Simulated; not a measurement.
# LiHf8O16: results and run times by method

The system is a supercell of composition LiHf8O16 with a charge of +1 per cell. A run at the HSE06 level (25 atoms, 1×1×1 shifted k mesh) took 7.8 s, on one NVIDIA H100 GPU and 2 threads of an AMD EPYC 7R13 (Zen 3), building on an earlier run. Every run below took under ten seconds.

Cell: 25 atoms, edges of 7.192, 7.352 and 7.330 Å, angles of 58.7°, 60.8° and 60.5°, 10.95 Å³ per atom. Single points with forces, computed with an electronic-structure code. Settings: a 1×1×1 shifted k mesh; no spin polarisation. Hardware for each run: one NVIDIA H100 GPU and 2 threads of an AMD EPYC 7R13 (Zen 3).
- PBE (plane waves to 550 eV with PAW (an earlier set)): 1.6 s; gap 4.40 eV, largest force 0.009 eV/Å
- r²SCAN (plane waves to 500 eV with PAW (an earlier set)): 1.9 s; gap 4.91 eV, largest force 0.126 eV/Å
- HSE06 (plane waves to 420 eV with PAW (an earlier set); started from an earlier run; also populations and analysis of states): 7.8 s; gap 6.08 eV, largest force 0.194 eV/Å

No ratio to PBE is drawn for r²SCAN or HSE06, since the runs differ in settings.

Times are wall-clock times, each measured once on a shared host, where other jobs can slow it. Other jobs may have used the GPU too. The program was a development build of December 2026, and later builds may differ in speed. Gaps lie between the cell's highest filled and lowest empty level on the k mesh. The 1×1×1 mesh is coarse, and a denser one would cost more. Results belong to these settings; their convergence is not shown here.
